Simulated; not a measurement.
C2H5KSi: results and run times by method

C2H5KSi (SMILES C[Si+]1[CH2][K-]1) has 9 atoms, and is taken here as neutral and with spin multiplicity 1. A run at the r²SCAN-D4/def2-SVP level (95 basis functions) needed 2.1 s, on 2 threads of an Arm Neoverse V1.

Neighbour distances: K–Si 3.00 Å, K–C 2.83 Å, Si–C 1.79 to 1.92 Å, C–H 1.09 Å. Single points, run with an electronic-structure code. Hardware for each run: 2 threads of an Arm Neoverse V1.

Method     Basis                    Energy (hartree)  Wall time  Notes
r²SCAN-D4  def2-SVP (95 functions)  −968.25265        2.1 s      no search from other starts
HF         STO-3G (37 functions)    −956.33164        0.16 s

No cost ratio is given, since the runs differ in settings.

The r²SCAN-D4/def2-SVP run was launched with:
    dft run input.yaml --threads 2 --pin off --max-ram 4350MiB --events-out events.jsonl --progress --plain --runs-dir runs

Times are wall-clock times, each measured once on a host shared with other jobs, which makes it rough. The times of the program are those of a development build of December 2026. Unless noted, its times include a search for a lower state from other starts. Results belong to these settings; their convergence is not shown here.
